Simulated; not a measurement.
# C2H9B2N: results and run times by method

C2H9B2N (SMILES BCN(B)C) has 14 atoms, and is taken here as neutral and with spin multiplicity 1. A run at the CCSD(T)/def2-TZVPP level (281 basis functions) took 2.6 min, on 4 threads of an Arm Neoverse V2. Every run below took under five minutes.

Neighbour distances include: C–N 1.45 Å, B–N 1.39 Å, B–C 1.55 Å, C–H 1.09 to 1.11 Å. Single points, run with an electronic-structure code. Each one ran with 4 threads of an Arm Neoverse V2.

| Method | Basis | Energy (hartree) | Correlation energy (hartree) | HOMO–LUMO gap (eV) | Dipole (D) | Wall time | Notes |
| --- | --- | --- | --- | --- | --- | --- | --- |
| PBE-D4 | def2-TZVPP (281 functions) | −185.86594 | – | 3.90 | 2.31 | 2.7 s | also forces |
| r²SCAN-D4 | def2-TZVPP (281 functions) | −186.01514 | – | 4.51 | 2.23 | 3.8 s | also forces |
| PBE0-D4 | def2-TZVPP (281 functions) | −185.90182 | – | 6.16 | – | 2.3 s |  |
| ωB97M-V | def2-TZVPP (281 functions) | −186.03156 | – | 10.40 | 2.15 | 9.5 s | also forces |
| ωB97X-V | def2-TZVPP (281 functions) | −186.08712 | – | 10.74 | – | 6.5 s |  |
| B2PLYP | def2-TZVPP (281 functions) | −185.95872 | – | – | – | 4.7 s | 5 frozen orbitals |
| MP2 | def2-QZVPP (555 functions) | −185.68157 | −0.81625 | – | – | 24 s | 5 frozen orbitals |
| CCSD(T) | def2-TZVPP (281 functions) | −185.71040 | −0.85427 | – | – | 2.6 min | 5 frozen orbitals |

At the same numerical settings on the same kind of machine, r²SCAN-D4/def2-TZVPP took about 1.4 times as long as PBE-D4/def2-TZVPP, and ωB97M-V/def2-TZVPP about 3.5 times. No ratio to PBE-D4/def2-TZVPP is drawn for the other higher levels, since the runs differ in settings.

The CCSD(T)/def2-TZVPP run was launched with `dft run in.yaml --threads 4 --pin off --events-out ev --progress --plain --max-ram 10444MiB`.

Each time is the wall time of a single run on a host shared with other jobs, which makes it rough. The program was a development build of December 2026, and later builds may differ in speed. Unless noted, its times include a search for a lower state from other starts. Results belong to these settings; their convergence is not shown here.
